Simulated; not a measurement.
# What PBE and CCSDT(Q) cost for BSiNH

BSiNH has 4 atoms, and is taken here as neutral and with spin multiplicity 6, which need not be its ground state. A run at the CCSDT(Q)/cc-pVDZ level (51 basis functions) needed 2.4 min, on 1 thread of an Arm Neoverse V2. Every run below took under five minutes.

Neighbour distances: Si–N 1.54 Å, B–Si 1.82 Å, N–H 1.00 Å. Single points, run with an electronic-structure code. Settings: cc-pVDZ (51 functions). Each run used 1 thread of an Arm Neoverse V2.

| Method | Energy (hartree) | Correlation energy (hartree) | Dipole (D) | Wall time | Notes |
| --- | --- | --- | --- | --- | --- |
| PBE | −369.04187 | – | – | 5.5 s | unrestricted |
| r²SCAN | −369.23569 | – | 3.10 | 22 s | unrestricted; also forces |
| HF | −368.32868 | – | – | 2.0 s | unrestricted |
| B3LYP | −369.30725 | – | – | 3.6 s | unrestricted |
| HSE06 | −369.06751 | – | – | 7.5 s | unrestricted |
| r²SCAN0 | −369.22400 | – | – | 38 s | unrestricted |
| B2PLYP | −369.07679 | – | – | 10 s | 7 frozen orbitals; unrestricted |
| MP2 | −368.55426 | −0.22558 | – | 1.8 s | 7 frozen orbitals; unrestricted |
| RPA@PBE | −368.73988 | −0.44229 | – | 9.5 s | 7 frozen orbitals; unrestricted |
| SC-NEVPT2(13,11) | −368.54146 | – | – | 20 s | frozen core; restricted open-shell |
| CCSD(T) | −368.59946 | −0.27079 | – | 17 s | 7 frozen orbitals; unrestricted; also forces |
| CCSDT(Q) | −368.60234 | −0.27366 | – | 2.4 min | 7 frozen orbitals; unrestricted |

No ratio to PBE is drawn for the higher levels, because of different settings or searches for a lower state. CCSDT(Q) lies 2.88 millihartree below CCSD(T). The T1 diagnostic reaches 0.058, so coupled cluster is less dependable here than usual.

The CCSDT(Q) run was launched with `dft run in.yaml --threads 1 --pin off --events-out ev --progress --plain --max-ram 2393MiB`.

Each time is the wall time of a single run on a shared host, where other jobs can slow it. The times of the program are those of a development build of December 2026. Unless noted, its times include a search for a lower state from other starts. The results hold for the settings shown, and need not be converged.
